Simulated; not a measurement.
# GeSi2H2O: results and run times by method

GeSi2H2O has 6 atoms, and is taken here as neutral and with spin multiplicity 1. A run at the r²SCAN-D4/def2-SVP level (92 basis functions) needed 1.9 s, on 2 threads of an Intel Xeon Platinum 8259CL (Cascade Lake). Every run below took under ten seconds.

Neighbour distances include: Ge–O 1.76 Å, Si–Si 2.20 Å, Si–O 1.66 Å, Ge–H 1.72 Å. Single points, computed with an electronic-structure code. Each one ran with 2 threads of an Intel Xeon Platinum 8259CL (Cascade Lake).
- r²SCAN-D4 (def2-SVP, 92 functions; no search from other starts): 1.9 s; energy −2731.71930 hartree, HOMO–LUMO gap 0.65 eV
- HF (STO-3G, 43 functions): 0.67 s; energy −2697.75840 hartree

No ratio is drawn from the two times, since the runs differ in settings.

The r²SCAN-D4/def2-SVP run was launched with `dft run input.yaml --threads 2 --pin off --max-ram 4350MiB --events-out events.jsonl --progress --plain --runs-dir runs`.

Times are wall-clock times, each measured once on a shared host, where other jobs can slow it. The program was a development build of December 2026, and later builds may differ in speed. Unless noted, its times include a search for a lower state from other starts. Results belong to these settings; their convergence is not shown here.
